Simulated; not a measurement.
# C3H8BN at 12 levels of theory: results, times and hardware

C3H8BN (SMILES CN1BCC1) has 13 atoms, and is taken here as neutral and with spin multiplicity 1. A run at the CCSD(T)/def2-TZVPP level (267 basis functions) needed 2.2 min, on 4 threads of an Arm Neoverse V2. Every run below took under five minutes.

Neighbour distances include: C–N 1.43 to 1.46 Å, B–N 1.39 Å, C–C 1.55 Å, B–C 1.59 Å. Single points, computed with an electronic-structure code. Each one ran with 4 threads of an Arm Neoverse V2.

| Method | Basis | Energy (hartree) | Correlation energy (hartree) | HOMO–LUMO gap (eV) | Dipole (D) | Wall time | Notes |
| --- | --- | --- | --- | --- | --- | --- | --- |
| LDA | def2-TZVPP (267 functions) | −196.95560 | – | 5.48 | – | 1.1 s |  |
| BLYP-D4 | def2-TZVPP (267 functions) | −198.72742 | – | 5.54 | – | 2.0 s |  |
| B97M-V | def2-TZVPP (267 functions) | −198.81504 | – | 6.10 | – | 7.5 s |  |
| r²SCAN | def2-TZVPP (267 functions) | −198.68460 | – | – | 1.49 | 3.1 s | density fitting; also forces |
| HSE06-D4 | def2-TZVPP (267 functions) | −198.55970 | – | 6.94 | – | 2.2 s |  |
| PBE0-D4 | def2-TZVPP (267 functions) | −198.57242 | – | 7.71 | – | 2.0 s |  |
| r²SCANh-D4 | def2-TZVPP (267 functions) | −198.67998 | – | 6.89 | – | 3.5 s |  |
| PBE-QIDH | def2-TZVPP (267 functions) | −198.53582 | – | – | – | 4.3 s | 5 frozen orbitals |
| MP2 | def2-QZVPP (525 functions) | −198.35163 | −0.87448 | – | – | 20 s | 5 frozen orbitals |
| RPA@PBE | def2-TZVPP (267 functions) | −198.79092 | −1.37115 | – | – | 4.3 s | 5 frozen orbitals |
| CCSD(T) | def2-TZVPP (267 functions) | −198.36972 | −0.90191 | – | – | 2.2 min | 5 frozen orbitals |

With matching settings and hardware, PBE-QIDH/def2-TZVPP took about 4.1 times as long as LDA/def2-TZVPP, RPA@PBE/def2-TZVPP about 4.1 times and CCSD(T)/def2-TZVPP about 120 times. No ratio to LDA/def2-TZVPP is drawn for r²SCAN/def2-TZVPP or MP2/def2-QZVPP, since the runs differ in settings.

Neighbour distances at the start include: C–N 1.44 to 1.47 Å, B–N 1.41 Å, C–C 1.56 Å, B–C 1.61 Å. Geometry optimisations, computed with an electronic-structure code.

| Method | Basis | Energy (hartree) | Dipole (D) | Wall time | Hardware |
| --- | --- | --- | --- | --- | --- |
| r²SCAN-D4 | def2-SVP (110 functions) | −198.46696 | 1.61 | 35 s | 1 thread, Arm Neoverse V1 |
| PBE0-D4 | def2-TZVP (203 functions) | −198.56996 | 1.47 | 14 s | 4 threads, Arm Neoverse V2 |

No ratio is drawn from the two times, since the runs differ in hardware and settings.

The CCSD(T)/def2-TZVPP run was launched with `dft run in.yaml --threads 4 --pin off --events-out ev --progress --plain --max-ram 10444MiB`.

Each time is the wall time of a single run on a shared host, where other jobs can slow it. The times of the program are those of a development build of December 2026. Unless noted, its times include a search for a lower state from other starts. The results hold for the settings shown, and need not be converged.
